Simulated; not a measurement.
# Timings for CH6O2Si2: B97M-V and ωB97X

CH6O2Si2 has 11 atoms, and is taken here with a charge of +1 and with spin multiplicity 2. A run at the ωB97X/def2-TZVPD level (257 basis functions) finished in 29 s, on 4 threads of an AMD EPYC 9R45 (Zen 5). Every run below took under a minute.

Neighbour distances include: Si–Si 2.34 Å, Si–O 1.64 Å, Si–C 1.92 Å, C–O 1.21 Å. Single point, computed with an electronic-structure code. Settings: def2-mTZVP (129 functions); unrestricted; density fitting. B97M-V took 3.5 s on 4 threads of an AMD EPYC 9R45 (Zen 5). Result: energy −770.69658 hartree.

Another geometry was used too. Neighbour distances include: Si–Si 2.53 Å, Si–O 1.61 Å, Si–C 1.77 Å, C–O 1.31 Å. The geometry need not be a minimum. Single point with forces, computed with an electronic-structure code. Settings: def2-TZVPD (257 functions); unrestricted; scalar-relativistic. ωB97X took 29 s on 4 threads of an AMD EPYC 9R45 (Zen 5). Result: energy −772.00890 hartree.

The ωB97X/def2-TZVPD run was launched with `dft run in.yaml --threads 4 --pin off --events-out ev --progress --plain --max-ram 10444MiB`.

Times are wall-clock times, each measured once on a host shared with other jobs, which makes it rough. The program was a development build of December 2026, and later builds may differ in speed. Unless noted, its times include a search for a lower state from other starts. Results belong to these settings; their convergence is not shown here.
